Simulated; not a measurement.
# Si3HF: results and run times by method

Si3HF (SMILES F[SiH]1[Si]#[Si]1) has 5 atoms, and is taken here as neutral and with spin multiplicity 1. A run at the CCSD(T)/def2-TZVP level (148 basis functions) finished in 32 s, on 1 thread of an Arm Neoverse V1. Every run below took under a minute.

Neighbour distances: Si–Si 2.19 to 2.59 Å, Si–F 1.64 Å, Si–H 1.49 Å. Single points, run with an electronic-structure code. Hardware for each run: 1 thread of an Arm Neoverse V1.
- PBE0 (def2-TZVPD, 178 functions; also forces): 12 s; energy −968.49331 hartree, HOMO–LUMO gap 2.78 eV, dipole 0.99 D
- CCSD(T) (def2-TZVP, 148 functions; 16 frozen orbitals): 32 s; energy −967.45400 hartree, correlation energy −0.62853 hartree

No ratio is drawn from the two times, since the runs differ in settings.

The CCSD(T)/def2-TZVP run was launched with `dft run input.yaml --threads 1 --pin off --max-ram 2610MiB --events-out events.jsonl --progress --plain --runs-dir runs`.

Times are wall-clock times, each measured once on a host shared with other jobs, which makes it rough. The times of the program are those of a development build of December 2026. Unless noted, its times include a search for a lower state from other starts. The results hold for the settings shown, and need not be converged.
